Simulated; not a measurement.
# How long does r²SCAN take for CH6FKSi2?

CH6FKSi2 has 11 atoms, and is taken here as neutral and with spin multiplicity 1. A run at the r²SCAN-D4/def2-SVP level (118 basis functions) needed 3.3 s, on 2 threads of an Arm Neoverse V1. Every run below took under ten seconds.

Neighbour distances include: K–Si 2.96 Å, K–F 2.37 Å, K–C 2.77 Å, Si–F 1.76 Å. No bond of normal length joins CH2FKSi and SiH4, which come within 3.09 Å. Single points, run with an electronic-structure code. Each one ran with 2 threads of an Arm Neoverse V1.

| Method | Basis | Energy (hartree) | Wall time | Notes |
| --- | --- | --- | --- | --- |
| r²SCAN-D4 | def2-SVP (118 functions) | −1319.94646 | 3.3 s | no search from other starts |
| HF | STO-3G (47 functions) | −1303.16360 | 0.24 s |  |

No ratio is drawn from the two times, since the runs differ in settings.

The r²SCAN-D4/def2-SVP run was launched with `dft run input.yaml --threads 2 --pin off --max-ram 4350MiB --events-out events.jsonl --progress --plain --runs-dir runs`.

Times are wall-clock times, each measured once on a host shared with other jobs, which makes it rough. The program was a development build of December 2026, and later builds may differ in speed. Unless noted, its times include a search for a lower state from other starts. The results hold for the settings shown, and need not be converged.
